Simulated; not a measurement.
# What HF and r²SCAN cost for GaAlSi2H3Cl

GaAlSi2H3Cl has 8 atoms, and is taken here as neutral and with spin multiplicity 1. A run at the r²SCAN-D4/def2-SVP level (119 basis functions) needed 3.9 s, on 2 threads of an Intel Xeon Platinum 8259CL (Cascade Lake). Every run below took under ten seconds.

Neighbour distances include: Ga–Cl 2.59 Å, Ga–Si 2.86 Å, Ga–Al 3.03 Å, Al–Cl 2.14 Å. No bond of normal length joins GaAlSi2H2Cl and H, which come within 1.98 Å. Single points, run with an electronic-structure code. Each run used 2 threads of an Intel Xeon Platinum 8259CL (Cascade Lake).
- r²SCAN-D4 (def2-SVP, 119 functions; no search from other starts): 3.9 s; energy −3207.47409 hartree, HOMO–LUMO gap 1.66 eV
- HF (STO-3G, 57 functions): 2.6 s; energy −3167.24023 hartree

No ratio is drawn from the two times, since the runs differ in settings.

The r²SCAN-D4/def2-SVP run was launched with `dft run input.yaml --threads 2 --pin off --max-ram 4350MiB --events-out events.jsonl --progress --plain --runs-dir runs`.

Each time is the wall time of a single run on a host shared with other jobs, which makes it rough. The times of the program are those of a development build of December 2026. Unless noted, its times include a search for a lower state from other starts. The results hold for the settings shown, and need not be converged.
